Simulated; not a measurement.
# Timings for Ir2S3: PBE and r²SCAN

The system is a crystal of composition Ir2S3. A relaxation of cell and atoms at the r²SCAN level (10 atoms, 6×6×6 k mesh) needed 82 s, on 4 threads of an Intel Xeon at 2.5 GHz (Skylake/Cascade Lake). Every run below took under five minutes.

Starting cell: 10 atoms, space group R-3c, edges of 6.303 Å, angles of 57°, 16.47 Å³ per atom. Relaxations of cell and atoms, run with an electronic-structure code. Settings: a 6×6×6 k mesh; no spin polarisation.

| Method | Basis | Relaxed volume (Å³/atom) | Gap (eV) | Wall time | Hardware |
| --- | --- | --- | --- | --- | --- |
| PBE | PAW, 420 eV | 16.62 | 1.12 | 83 s | 1 thread, Arm Neoverse V1 |
| r²SCAN | PAW, 500 eV | 16.39 | 1.41 | 82 s | 4 threads, Intel Xeon at 2.5 GHz (Skylake/Cascade Lake) |

No ratio is drawn from the two times, since the runs differ in hardware and settings.

The r²SCAN run was launched with `dft run input.yaml --threads 4 --pin off --max-ram 8192MiB --backend cpu --events-out ev --progress --plain --runs-dir out`.

Times are wall-clock times, each measured once on a host shared with other jobs, which makes it rough. The program was a development build of December 2026, and later builds may differ in speed. Gaps are read on the k mesh, which can miss the band edges. The results hold for the settings shown, and need not be converged.
